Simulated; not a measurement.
# B4N3H6Br: results and run times by method

B4N3H6Br (SMILES BB1NBNB(Br)N1) has 14 atoms, and is taken here as neutral and with spin multiplicity 1. A run at the CCSD(T)/def2-SVP level (160 basis functions) needed 4.8 min, on 2 threads of an AMD EPYC (Zen 3). Every run below took under five minutes.

Neighbour distances include: B–Br 1.96 Å, B–N 1.42 to 1.44 Å, B–B 1.70 Å, N–H 1.01 Å. Single points, run with an electronic-structure code. Each run used 2 threads of an AMD EPYC (Zen 3).

| Method | Basis | Energy (hartree) | Correlation energy (hartree) | Wall time | Notes |
| --- | --- | --- | --- | --- | --- |
| MP2 | def2-TZVPP (349 functions) | −2839.63683 | −1.26223 | 64 s | 16 frozen orbitals |
| CCSD(T) | def2-SVP (160 functions) | −2838.89014 | −1.12354 | 4.8 min | 16 frozen orbitals |

No cost ratio is given, since the runs differ in settings.

Another geometry was used too. Neighbour distances include: B–Br 1.91 Å, B–N 1.41 to 1.44 Å, B–B 1.66 Å, N–H 1.01 Å. Single point, computed with an electronic-structure code. Settings: def2-SVP (160 functions); no search from other starts. r²SCAN-D4 took 14 s on 2 threads of an AMD EPYC (Zen 3). Result: energy −2841.00628 hartree, HOMO–LUMO gap 4.21 eV.

The CCSD(T)/def2-SVP run was launched with `dft run input.yaml --threads 2 --pin off --max-ram 5220MiB --events-out events.jsonl --progress --plain --runs-dir runs`.

Each time is the wall time of a single run on a host shared with other jobs, which makes it rough. The program was a development build of December 2026, and later builds may differ in speed. Unless noted, its times include a search for a lower state from other starts. The results hold for the settings shown, and need not be converged.
